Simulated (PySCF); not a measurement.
# Timings for C5H7F3S: BLYP and PBE0

C5H7F3S (SMILES C=C(C)SCC(F)(F)F) has 16 atoms, and is taken here as neutral and with spin multiplicity 1. A TDDFT calculation at the PBE0/def2-SVPD level (252 basis functions) took 56 s in PySCF, on 1 thread of an Intel Xeon Platinum 8488C (Sapphire Rapids). Every run below took under a minute.

Neighbour distances: C–S 1.78 to 1.82 Å, C–F 1.34 to 1.35 Å, C–C 1.32 to 1.52 Å, C–H 1.07 to 1.09 Å. TDDFT calculations with polarisability, run with PySCF 2.14.0 (with in-house routines). Settings: density fitting. Each run used 1 thread of an Intel Xeon Platinum 8488C (Sapphire Rapids).
- BLYP (cc-pVDZ, 165 functions; 6 singlets; Tamm–Dancoff): 38 s; lowest singlet excitation 5.39 eV, HOMO–LUMO gap 4.77 eV
- PBE0 (def2-SVPD, 252 functions; 6 singlets and 2 triplets): 56 s; lowest singlet excitation 5.58 eV, HOMO–LUMO gap 6.68 eV

No ratio is drawn from the two times, since the runs differ in settings.

Times are wall-clock times, each measured once on a shared host, where other jobs can slow it. Results belong to these settings; their convergence is not shown here.
